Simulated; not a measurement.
# C3H5S at 6 levels of theory: results, times and hardware

C3H5S has 9 atoms, and is taken here with a charge of +1 and with spin multiplicity 1. A run at the CCSD(T)/def2-TZVPP level (205 basis functions) finished in 60 s, on 2 threads of an Arm Neoverse V1.

Neighbour distances: C–S 1.66 Å, C–C 1.21 to 1.43 Å, S–H 1.36 Å, C–H 1.09 Å. Single points, computed with an electronic-structure code. Settings: def2-TZVPP (205 functions). Each one ran with 2 threads of an Arm Neoverse V1.

| Method | Energy (hartree) | Correlation energy (hartree) | HOMO–LUMO gap (eV) | Wall time | Notes |
| --- | --- | --- | --- | --- | --- |
| PBE-D4 | −514.87908 | – | – | 2.0 s |  |
| r²SCAN-D4 | −515.10200 | – | – | 4.0 s |  |
| B3LYP-D4 | −515.23297 | – | – | 2.5 s |  |
| PBE0-D4 | −514.91997 | – | 6.63 | 2.6 s |  |
| ωB97M-V | −515.11772 | – | – | 8.5 s |  |
| CCSD(T) | −514.46446 | −0.71456 | – | 60 s | 8 frozen orbitals |

With matching settings and hardware, r²SCAN-D4 took about 2.0 times as long as PBE-D4, ωB97M-V about 4.3 times and CCSD(T) about 30 times.

The CCSD(T) run was launched with `dft run in.yaml --threads 2 --pin off --events-out ev --progress --plain --max-ram 4352MiB`.

Times are wall-clock times, each measured once on a host shared with other jobs, which makes it rough. The times of the program are those of a development build of December 2026. Unless noted, its times include a search for a lower state from other starts. The results hold for the settings shown, and need not be converged.
